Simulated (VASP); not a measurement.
# BiIF: results and run times by method

The system is a crystal of composition BiIF. A run at the r²SCAN level (6 atoms, 5×5×2 k mesh) took 4.0 min in VASP, with 1 MPI rank on an AMD EPYC (Zen 5). Every run below took under five minutes.

Cell: 6 atoms, space group P4/nmm, edges of 3.992, 3.992 and 9.150 Å, angles of 90°, 24.30 Å³ per atom. Single points with forces, stress and fields on a grid, computed with VASP 6.6.1. Settings: a 5×5×2 k mesh; no spin polarisation. Each run used 1 MPI rank on an AMD EPYC (Zen 5).

| Method | Basis | Gap (eV) | Pressure (GPa) | Largest force (eV/Å) | Wall time |
| --- | --- | --- | --- | --- | --- |
| PBE | PAW (Bi_d, F, I), 600 eV | none | 12.7 | 3.313 | 64 s |
| r²SCAN | PAW (Bi_d, F, I), 660 eV | none | 11.6 | 3.177 | 4.0 min |

No ratio is drawn from the two times, since the runs differ in settings. The forces show that the atoms are well away from equilibrium. The time of r²SCAN includes a first step with PBE, which took 68 s.

Each step of the r²SCAN run was launched with `mpirun -np 1 vasp_std > vasp.out`.

Times are wall-clock times, each measured once on a shared host, where other jobs can slow it. The results hold for the settings shown, and need not be converged.
